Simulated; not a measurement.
# Timings for In3P3H12: PBE, PBE-QIDH and more

In3P3H12 has 18 atoms, and is taken here with a charge of +1 and with spin multiplicity 2. A run at the PBE-QIDH/def2-SVP level (192 basis functions) took 25 s, on 4 threads of an Arm Neoverse V1, building on an earlier run. Every run below took under a minute.

Neighbour distances: In–P 2.64 Å, In–H 1.72 Å, P–H 1.42 Å. Single points, run with an electronic-structure code. Settings: def2-SVP (192 functions); unrestricted; no search from other starts; core potential. Each run used 4 threads of an Arm Neoverse V1.

| Method | Energy (hartree) | Wall time | Notes |
| --- | --- | --- | --- |
| PBE-D4 | −1600.55925 | 26 s | started from an earlier run |
| PBE0-D4 | −1600.65466 | 29 s |  |
| PBE-QIDH | −1599.48978 | 25 s | 27 frozen orbitals; started from an earlier run |

No ratio to PBE-D4 is drawn for PBE0-D4 or PBE-QIDH, because of different settings or a start from an earlier run.

The PBE-QIDH run was launched with `dft run in.yaml --threads 4 --pin off --events-out ev --progress --plain --max-ram 4787MiB`.

Each time is the wall time of a single run on a host shared with other jobs, which makes it rough. The program was a development build of December 2026, and later builds may differ in speed. Results belong to these settings; their convergence is not shown here.
